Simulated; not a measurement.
# Timings for Na6Zr: PBE, CCSD(T) and more

Na6Zr has 7 atoms, and is taken here as neutral and with spin multiplicity 1. A run at the CCSD(T)/def2-SVP level (121 basis functions) needed 49 s, on 4 threads of an Intel Xeon 6975P-C (Granite Rapids), building on an earlier run. Every run below took under a minute.

Neighbour distances: Na–Zr 3.33 to 3.53 Å, Na–Na 3.35 to 3.62 Å. Single points, run with an electronic-structure code. Settings: no search from other starts; core potential; started from an earlier run. Hardware for each run: 4 threads of an Intel Xeon 6975P-C (Granite Rapids).

| Method | Basis | Energy (hartree) | Correlation energy (hartree) | HOMO–LUMO gap (eV) | Dipole (D) | Wall time | Notes |
| --- | --- | --- | --- | --- | --- | --- | --- |
| PBE-D4 | def2-TZVP (232 functions) | −1020.06567 | – | – | – | 7.0 s |  |
| r²SCAN-D4 | def2-TZVP (232 functions) | −1020.54973 | – | 0.26 | – | 15 s |  |
| HF | def2-TZVP (232 functions) | −1017.53458 | – | 4.15 | – | 11 s |  |
| PBE0-D4 | def2-TZVP (232 functions) | −1020.10894 | – | 1.45 | 0.91 | 11 s | also forces |
| ωB97M-V | def2-TZVP (232 functions) | −1020.53044 | – | 4.17 | – | 42 s |  |
| MP2 | def2-TZVP (232 functions) | −1018.91549 | −1.38083 | – | – | 31 s | 6 frozen orbitals |
| CCSD(T) | def2-SVP (121 functions) | −1017.55119 | −0.38496 | – | – | 49 s | 6 frozen orbitals |

No ratio to PBE-D4/def2-TZVP is drawn for the higher levels, because of different settings or a start from an earlier run.

The CCSD(T)/def2-SVP run was launched with `dft run in.yaml --threads 4 --pin off --events-out ev --progress --plain --max-ram 8704MiB`.

Each time is the wall time of a single run on a host shared with other jobs, which makes it rough. The program was a development build of December 2026, and later builds may differ in speed. The results hold for the settings shown, and need not be converged.
